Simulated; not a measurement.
# The cost of calculations on HfB7

HfB7 has 8 atoms, and is taken here with a charge of −1 and with spin multiplicity 1. A run at the CCSD(T)/def2-SVPD level (175 basis functions) finished in 61 s, on 4 threads of an Intel Xeon Platinum 8488C (Sapphire Rapids), building on an earlier run.

Neighbour distances: Hf–B 2.18 to 2.48 Å, B–B 1.57 to 1.93 Å. Single points, computed with an electronic-structure code. Settings: no search from other starts; core potential; started from an earlier run. Hardware for each run: 4 threads of an Intel Xeon Platinum 8488C (Sapphire Rapids).

| Method | Basis | Energy (hartree) | Correlation energy (hartree) | HOMO–LUMO gap (eV) | Wall time | Notes |
| --- | --- | --- | --- | --- | --- | --- |
| PBE-D4 | def2-TZVPD (302 functions) | −221.57597 | – | 0.25 | 4.0 s |  |
| revPBE-D4 | def2-TZVPD (302 functions) | −221.85938 | – | 0.28 | 4.0 s |  |
| r²SCAN-D4 | def2-TZVPD (302 functions) | −221.71013 | – | 0.42 | 6.0 s |  |
| PBE0-D4 | def2-TZVPD (302 functions) | −221.54824 | – | 1.52 | 6.5 s |  |
| MP2 | def2-TZVPD (302 functions) | −221.00661 | −1.05692 | – | 34 s | 7 frozen orbitals |
| RPA@PBE | def2-TZVPD (302 functions) | −221.48083 | −1.61438 | – | 32 s | 7 frozen orbitals |
| CCSD(T) | def2-SVPD (175 functions) | −220.73100 | −0.97010 | – | 61 s | 7 frozen orbitals |

No ratio to PBE-D4/def2-TZVPD is drawn for the higher levels, because of different settings or a start from an earlier run. The highest filled level lies above zero in at least one run, where the extra charge is then held only by the finite basis.

The CCSD(T)/def2-SVPD run was launched with `dft run in.yaml --threads 4 --pin off --events-out ev --progress --plain --max-ram 4787MiB`.

Times are wall-clock times, each measured once on a shared host, where other jobs can slow it. The program was a development build of December 2026, and later builds may differ in speed. Results belong to these settings; their convergence is not shown here.
